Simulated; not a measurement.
# What r²SCAN and CCSD(T) cost for BSi2H5F2

BSi2H5F2 (SMILES F[Si+](F)[BH2-][SiH3]) has 10 atoms, and is taken here as neutral and with spin multiplicity 1. A run at the CCSD(T)/def2-SVP level (103 basis functions) needed 4.5 s, on 2 threads of an Intel Xeon 6975P-C (Granite Rapids). Every run below took under ten seconds.

Neighbour distances: Si–F 1.61 Å, B–Si 1.88 to 2.06 Å, Si–H 1.50 Å, B–H 1.21 Å. Single points, run with an electronic-structure code. Hardware for each run: 2 threads of an Intel Xeon 6975P-C (Granite Rapids).

| Method | Basis | Energy (hartree) | Correlation energy (hartree) | HOMO–LUMO gap (eV) | Dipole (D) | Wall time | Notes |
| --- | --- | --- | --- | --- | --- | --- | --- |
| PBE0 | def2-TZVPD (248 functions) | −806.26045 | – | 5.90 | 0.83 | 5.1 s | also forces |
| MP2 | def2-TZVPP (247 functions) | −805.39910 | −0.86881 | – | – | 3.9 s | 13 frozen orbitals |
| CCSD(T) | def2-SVP (103 functions) | −804.76294 | −0.73510 | – | – | 4.5 s | 13 frozen orbitals |

No ratio to PBE0/def2-TZVPD is drawn for MP2/def2-TZVPP or CCSD(T)/def2-SVP, since the runs differ in settings.

Another geometry was used too. Neighbour distances: Si–F 1.61 Å, B–Si 1.89 to 2.02 Å, Si–H 1.47 to 1.48 Å, B–H 1.19 Å. Single point, computed with an electronic-structure code. Settings: def2-SVP (103 functions); no search from other starts. r²SCAN-D4 took 0.84 s on 2 threads of an Intel Xeon 6975P-C (Granite Rapids). Result: energy −806.08005 hartree, HOMO–LUMO gap 4.49 eV.

The CCSD(T)/def2-SVP run was launched with `dft run input.yaml --threads 2 --pin off --max-ram 4350MiB --events-out events.jsonl --progress --plain --runs-dir runs`.

Times are wall-clock times, each measured once on a host shared with other jobs, which makes it rough. The program was a development build of December 2026, and later builds may differ in speed. Unless noted, its times include a search for a lower state from other starts. The results hold for the settings shown, and need not be converged.
